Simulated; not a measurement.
# WGe: results and run times by method

WGe has 2 atoms, and is taken here as neutral and with spin multiplicity 7, which need not be its ground state. A run at the CCSDT(Q)/def2-TZVPP level (104 basis functions) finished in 50 s, on one NVIDIA H100 GPU and 2 threads of an AMD EPYC 7R13 (Zen 3).

Neighbour distances: W–Ge 2.41 Å. Single points, computed with an electronic-structure code. Settings: core potential.

| Method | Basis | Energy (hartree) | Correlation energy (hartree) | Dipole (D) | Wall time | Hardware | Notes |
| --- | --- | --- | --- | --- | --- | --- | --- |
| PBE | def2-TZVPP (104 functions) | −2143.64672 | – | – | 4.8 s | 1 × NVIDIA H100 + 2 threads, AMD EPYC 7R13 (Zen 3) | unrestricted |
| r²SCAN | def2-TZVPP (104 functions) | −2143.95339 | – | 1.94 | 6.0 s | 1 × NVIDIA H100 + 2 threads, AMD EPYC 7R13 (Zen 3) | unrestricted; also forces |
| HF | def2-TZVPP (104 functions) | −2141.68273 | – | – | 34 s | 1 thread, AMD EPYC 7R13 (Zen 3) | unrestricted |
| B3LYP | def2-TZVPP (104 functions) | −2143.98396 | – | – | 2.9 s | 1 × NVIDIA H100 + 2 threads, AMD EPYC 7R13 (Zen 3) | unrestricted |
| PBE0 | def2-QZVPP (170 functions) | −2143.69932 | – | – | 11 s | 1 × NVIDIA H100 + 2 threads, AMD EPYC 7R13 (Zen 3) | unrestricted |
| ωB97M-V | def2-TZVPP (104 functions) | −2143.70970 | – | 1.87 | 4.5 s | 1 × NVIDIA H100 + 2 threads, AMD EPYC 7R13 (Zen 3) | unrestricted; also forces |
| PBE-QIDH | def2-TZVPP (104 functions) | −2143.07219 | – | – | 3.5 s | 1 × NVIDIA H100 + 2 threads, AMD EPYC 7R13 (Zen 3) | 18 frozen orbitals; unrestricted |
| RPA@PBE | def2-TZVPP (104 functions) | −2142.00618 | −0.36693 | – | 6.0 s | 1 × NVIDIA H100 + 2 threads, AMD EPYC 7R13 (Zen 3) | 18 frozen orbitals; unrestricted |
| CCSD(T) | def2-TZVPP (104 functions) | −2141.88726 | −0.22080 | – | 45 s | 1 × NVIDIA H100 + 2 threads, AMD EPYC 7R13 (Zen 3) | 18 frozen orbitals; restricted open-shell |
| CCSDT(Q) | def2-TZVPP (104 functions) | −2141.89024 | −0.22377 | – | 50 s | 1 × NVIDIA H100 + 2 threads, AMD EPYC 7R13 (Zen 3) | 18 frozen orbitals; restricted open-shell |

No ratio to PBE/def2-TZVPP is drawn for the higher levels, because of different settings or searches for a lower state. ⟨S²⟩ of the unrestricted determinant reaches 12.58, against 12.00 for a pure spin state. CCSDT(Q)/def2-TZVPP lies 2.98 millihartree below CCSD(T)/def2-TZVPP. The T1 diagnostic reaches 0.055, so coupled cluster is less dependable here than usual.

The CCSDT(Q)/def2-TZVPP run was launched with `dft run in.yaml --threads 2 --pin off --events-out ev --progress --plain --max-ram 16896MiB --backend cuda --devices 0, --max-vram 18GiB`.

Each time is the wall time of a single run on a shared host, where other jobs can slow it. Other jobs may have used the GPU too. The times of the program are those of a development build of December 2026. Unless noted, its times include a search for a lower state from other starts. Results belong to these settings; their convergence is not shown here.
